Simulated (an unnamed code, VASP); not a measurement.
# The cost of calculations on SiTe7

The system is a crystal of composition SiTe7. A run at the r²SCAN level (8 atoms, 6×6×8 k mesh) needed 23 min in VASP, with 1 MPI rank on an AMD EPYC (Zen 5).

Starting cell: 8 atoms, space group P4mm, edges of 7.483, 7.483 and 4.429 Å, angles of 90°, 31.00 Å³ per atom. Relaxation of cell and atoms, run with the unnamed code. Settings: plane waves to 420 eV with PAW; a 2×2×4 k mesh; no spin polarisation; PBE. Result: relaxed volume 37.83 Å³/atom, gap 0.13 eV.

Another cell: 8 atoms, space group P4mm, edges of 8.040, 8.040 and 4.759 Å, angles of 90°, 38.46 Å³ per atom. Single point with forces and stress, run with VASP 6.6.1. Settings: plane waves to 550 eV with PAW (Si, Te); a 6×6×8 k mesh; no spin polarisation. r²SCAN took 23 min with 1 MPI rank on an AMD EPYC (Zen 5). Result: no gap, pressure −0.7 GPa, largest force 0.085 eV/Å.

The time of r²SCAN includes a first step with PBE, which took 5.4 min.

Each step of the r²SCAN run was launched with `mpirun -np 1 vasp_std > vasp.out`.

Each time is the wall time of a single run on a shared host, where other jobs can slow it. The unnamed code was a development build of December 2026. Gaps are read on the k mesh, which can miss the band edges. Results belong to these settings; their convergence is not shown here.
